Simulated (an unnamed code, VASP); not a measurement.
# How long does G₀W₀@PBE take for AlBAs2?

The system is a crystal of composition AlBAs2. A run at the G₀W₀@PBE level (4 atoms, 4×4×4 k mesh) finished in 19 min in the unnamed code, on 2 threads of an Arm Neoverse V1.

Cell: 4 atoms, space group R3m, edges of 6.548 Å, angles of 32.8°, 18.29 Å³ per atom. Single points, computed with the unnamed code. Settings: no spin polarisation.

| Method | Basis | k mesh | Gap (eV) | Pressure (GPa) | Largest force (eV/Å) | Wall time | Hardware | Notes |
| --- | --- | --- | --- | --- | --- | --- | --- | --- |
| PBE | PAW, 420 eV | 8×8×8 | 0.59 | 1.9 | 0.150 | 11 s | 2 threads, Arm Neoverse V1 | also forces, stress and bands on a path |
| r²SCAN | PAW, 500 eV | 6×6×6 | 0.87 | 0.0 | 0.009 | 7.7 s | 2 threads, Arm Neoverse V1 | also forces and stress |
| HSE06 | PAW, 420 eV | 4×4×4 | 1.39 | −0.2 | 0.158 | 41 s | 4 threads, Arm Neoverse V2 | also forces, stress, bands on a path and fields on a grid |
| HSE06 | PAW, 420 eV | 6×6×6 | 1.35 | −0.4 | 0.130 | 5.5 min | 2 threads, Arm Neoverse V1 | also forces, stress and bands on a path |
| PBE0 | PAW, 420 eV | 6×6×6 | 2.00 | −0.6 | 0.128 | 6.2 min | 2 threads, Arm Neoverse V1 | also forces, stress and bands on a path |
| G₀W₀@HSE06 | PAW, 420 eV | 4×4×4 | 1.60 | – | – | 7.2 min | 2 threads, Arm Neoverse V1 | 275 empty bands; screening to 140 eV; contour deformation |
| G₀W₀@LDA | PAW, 420 eV | 4×4×4 | 1.22 | – | – | 4.4 min | 2 threads, Arm Neoverse V1 | 275 empty bands; screening to 140 eV; contour deformation |
| G₀W₀@PBE | PAW, 420 eV | 4×4×4 | 1.41 | – | – | 19 min | 2 threads, Arm Neoverse V1 | 505 empty bands; screening to 210 eV; contour deformation |

No ratio to PBE is drawn for the higher levels, since the runs differ in hardware or settings. The 1.60 eV of G₀W₀@HSE06 is a quasiparticle gap; its starting point has 1.39 eV.

The cell is the same as above. Single points, computed with VASP 6.6.1. Settings: a 4×4×4 k mesh; no spin polarisation. Each run used 1 MPI rank on an Intel Xeon.

| Method | Basis | Gap (eV) | Pressure (GPa) | Largest force (eV/Å) | Notes |
| --- | --- | --- | --- | --- | --- |
| PBE | PAW (Al, As, B), 500 eV | 0.58 | 2.4 | 0.140 | also forces and stress |
| r²SCAN | PAW (Al, As, B), 550 eV | 0.87 | 0.3 | 0.047 | also forces and stress |
| HSE06 | PAW (Al, As, B), 420 eV | 1.39 | −0.5 | 0.140 | also forces and stress |
| G₀W₀@PBE | PAW (Al_GW, As_GW, B_GW), 500 eV | 1.29 | – | – | 283 bands; screening to 140 eV; PRECFOCK = Fast |

The 1.29 eV of G₀W₀@PBE is a quasiparticle gap; its starting point has 0.57 eV.

Starting cell: 4 atoms, space group R3m, edges of 6.554 Å, angles of 32.8°, 18.34 Å³ per atom. Relaxation of cell and atoms, computed with the unnamed code. Settings: plane waves to 500 eV with PAW; a 12×12×12 k mesh; no spin polarisation. r²SCAN took 64 s on 2 threads of an Intel Xeon 6975P-C (Granite Rapids). Result: relaxed volume 18.29 Å³/atom, gap 0.84 eV.

The G₀W₀@PBE (unnamed code) run was launched with `dft run input.yaml --threads 2 --pin off --max-ram 3686MiB --backend cpu --events-out ev --progress --plain --runs-dir out`.

Times are wall-clock times, each measured once on a host shared with other jobs, which makes it rough. The unnamed code was a development build of December 2026, and later builds may differ in speed. Gaps are read on the k mesh, which can miss the band edges. The results hold for the settings shown, and need not be converged.
